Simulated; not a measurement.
Timings for HfAlHCl4F2: PBE, CCSD(T) and more

HfAlHCl4F2 has 9 atoms, and is taken here as neutral and with spin multiplicity 1. A run at the CCSD(T)/def2-TZVPP level (342 basis functions) needed 7.5 s, on one NVIDIA H100 GPU and 4 threads of an AMD EPYC 7R13 (Zen 3). Every run below took under ten seconds.

Neighbour distances include: Hf–Cl 2.32 to 2.82 Å, Hf–Al 2.83 Å, Hf–F 2.22 Å, Al–Cl 2.16 Å. Single points, run with an electronic-structure code. Settings: core potential. Each run used one NVIDIA H100 GPU and 4 threads of an AMD EPYC 7R13 (Zen 3).

Method     Basis                       Energy (hartree)  Correlation energy (hartree)  HOMO–LUMO gap (eV)  Wall time  Notes
BLYP-D4    def2-TZVPP (342 functions)  −2332.17834       –                             –                   1.6 s
PBE-D4     def2-TZVPP (342 functions)  −2331.15453       –                             –                   1.5 s
B97M-V     def2-TZVPP (342 functions)  −2331.62270       –                             –                   2.1 s
r²SCAN-D4  def2-TZVPP (342 functions)  −2332.01733       –                             –                   1.9 s
B3LYP-D4   def2-TZVPP (342 functions)  −2332.31748       –                             –                   1.5 s
PBE0-D4    def2-TZVPP (342 functions)  −2331.29242       –                             6.96                1.8 s
ωB97M-V    def2-TZVPP (342 functions)  −2331.98629       –                             –                   2.3 s
PBE-QIDH   def2-TZVPP (342 functions)  −2330.77221       –                             –                   2.1 s      27 frozen orbitals
MP2        def2-QZVPP (575 functions)  −2329.44751       −1.84647                      –                   2.9 s      27 frozen orbitals
RPA@PBE    def2-TZVPP (342 functions)  −2330.00309       −2.59183                      –                   2.5 s      27 frozen orbitals
CCSD(T)    def2-TZVPP (342 functions)  −2329.32049       −1.78818                      –                   7.5 s      27 frozen orbitals

No ratio to PBE-D4/def2-TZVPP is drawn for the higher levels, because of different settings or a GPU on a shared host.

The CCSD(T)/def2-TZVPP run was launched with:
    dft run in.yaml --threads 4 --pin off --events-out ev --progress --plain --max-ram 63488MiB --backend cuda --devices 0, --max-vram 37GiB

Each time is the wall time of a single run on a host shared with other jobs, which makes it rough. Other jobs may have used the GPU too. The times of the program are those of a development build of December 2026. Unless noted, its times include a search for a lower state from other starts. Results belong to these settings; their convergence is not shown here.
